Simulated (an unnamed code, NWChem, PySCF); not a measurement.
# The cost of calculations on MoOCl2F2

MoOCl2F2 (SMILES [O]=[Mo]([F])([F])([Cl])[Cl]) has 6 atoms, and is taken here as neutral and with spin multiplicity 1. A run at the CCSD(T)/def2-TZVPP level (233 basis functions) finished in 6.2 min in the unnamed code, on 4 threads of an Arm Neoverse V1.

Neighbour distances: Mo–Cl 2.26 Å, Mo–F 1.84 Å, Mo–O 1.64 Å. Single points, computed with the unnamed code. Settings: core potential. Each one ran with 4 threads of an Arm Neoverse V1.

| Method | Basis | Energy (hartree) | Correlation energy (hartree) | HOMO–LUMO gap (eV) | Dipole (D) | Wall time | Notes |
| --- | --- | --- | --- | --- | --- | --- | --- |
| LDA | def2-TZVPP (233 functions) | −1259.06114 | – | 2.28 | – | 2.1 s |  |
| BLYP-D4 | def2-TZVPP (233 functions) | −1263.89879 | – | 2.27 | – | 2.9 s |  |
| B97M-V | def2-TZVPP (233 functions) | −1263.58229 | – | 2.66 | – | 11 s |  |
| r²SCAN-D4 | def2-TZVPP (233 functions) | −1263.78524 | – | 2.58 | 0.70 | 7.5 s | also forces |
| BHLYP-D4 | def2-TZVPP (233 functions) | −1263.63099 | – | 6.25 | – | 4.6 s |  |
| HSE06-D4 | def2-TZVPP (233 functions) | −1263.28411 | – | 3.47 | – | 4.6 s |  |
| PBE0-D4 | def2-TZVPP (233 functions) | −1263.31080 | – | 4.24 | – | 4.1 s |  |
| PBE-QIDH | def2-TZVPP (233 functions) | −1263.04043 | – | – | – | 8.0 s | 13 frozen orbitals |
| MP2 | def2-QZVPP (392 functions) | −1262.47760 | −1.89438 | – | – | 19 s | 13 frozen orbitals |
| RPA@PBE | def2-TZVPP (233 functions) | −1262.93537 | −2.51637 | – | – | 8.0 s | 13 frozen orbitals |
| CCSD(T) | def2-TZVPP (233 functions) | −1262.31228 | −1.77455 | – | – | 6.2 min | 13 frozen orbitals |

At the same numerical settings on the same kind of machine, PBE-QIDH/def2-TZVPP took about 3.8 times as long as LDA/def2-TZVPP, RPA@PBE/def2-TZVPP about 3.8 times and CCSD(T)/def2-TZVPP about 180 times. No ratio to LDA/def2-TZVPP is drawn for r²SCAN-D4/def2-TZVPP or MP2/def2-QZVPP, since the runs differ in settings.

Neighbour distances: Mo–Cl 2.26 Å, Mo–F 1.84 Å, Mo–O 1.64 Å. Single points with forces, run with PySCF 2.14.0. Settings: core potential. Each run used 1 thread of an Intel Xeon at 2.5 GHz (Skylake/Cascade Lake).

| Method | Basis | Energy (hartree) | Correlation energy (hartree) | HOMO–LUMO gap (eV) | Dipole (D) | Notes |
| --- | --- | --- | --- | --- | --- | --- |
| PBE | def2-SVP (109 functions) | −1262.63713 | – | 2.29 | 0.69 |  |
| HF | def2-SVP (109 functions) | −1259.82733 | – | 10.61 | 1.20 |  |
| PBE0 | def2-SVP (109 functions) | −1262.61848 | – | 4.17 | 0.85 |  |
| MP2 | def2-SVPD (157 functions) | −1261.23428 | −1.36994 | – | – | 13 frozen orbitals |

No ratio to PBE/def2-SVP is drawn for PBE0/def2-SVP or MP2/def2-SVPD, because of different settings or possibly different loads on the hosts. A busy host probably lengthened the runs of PBE/def2-SVP and PBE0/def2-SVP.

The geometry is the same as just above. Single points with forces, run with NWChem 7.3.0. Each run used 1 thread of an Intel Xeon 6975P-C (Granite Rapids).

| Method | Basis | Energy (hartree) | Correlation energy (hartree) | HOMO–LUMO gap (eV) | Dipole (D) | Notes |
| --- | --- | --- | --- | --- | --- | --- |
| PBE | def2-SVP (109 functions) | −1262.63713 | – | 2.29 | 0.69 | core potential |
| HF | def2-SVP (109 functions) | −1259.82733 | – | 10.61 | 1.20 | core potential |
| PBE0 | def2-SVP (109 functions) | −1262.61848 | – | – | 0.85 | core potential |
| MP2 | STO-3G (60 functions) | −5115.69311 | −0.41843 | – | – | 27 frozen orbitals |

The CCSD(T)/def2-TZVPP run was launched with `dft run in.yaml --threads 4 --pin off --events-out ev --progress --plain --max-ram 10444MiB`.

Each time is the wall time of a single run on a host shared with other jobs, which makes it rough. The times of the unnamed code are those of a development build of December 2026. Unless noted, its times include a search for a lower state from other starts. Results belong to these settings; their convergence is not shown here.
